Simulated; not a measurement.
# C2FNa: results and run times by method

C2FNa (SMILES FC#[C][Na]) has 4 atoms, and is taken here as neutral and with spin multiplicity 3, which need not be its ground state. A run at the CCSD(T)/def2-TZVPP level (125 basis functions) needed 75 s, on 2 threads of an Arm Neoverse V1. Every run below took under five minutes.

Neighbour distances: Na–C 2.26 Å, C–F 1.36 Å, C–C 1.33 Å. Single point, run with an electronic-structure code. Settings: def2-TZVPP (125 functions); unrestricted. CCSD(T) (4 frozen orbitals) took 75 s on 2 threads of an Arm Neoverse V1. Result: energy −337.64284 hartree, correlation energy −0.71902 hartree.

Another geometry was used too. Neighbour distances: Na–C 2.21 Å, C–F 1.30 Å, C–C 1.23 Å. Single point, computed with an electronic-structure code. Settings: def2-TZVPD (149 functions); unrestricted. PBE0 took 35 s on 2 threads of an Arm Neoverse V1. Result: energy −337.87451 hartree.

The CCSD(T)/def2-TZVPP run was launched with `dft run input.yaml --threads 2 --pin off --max-ram 4350MiB --events-out events.jsonl --progress --plain --runs-dir runs`.

Each time is the wall time of a single run on a shared host, where other jobs can slow it. The program was a development build of December 2026, and later builds may differ in speed. Unless noted, its times include a search for a lower state from other starts. Results belong to these settings; their convergence is not shown here.
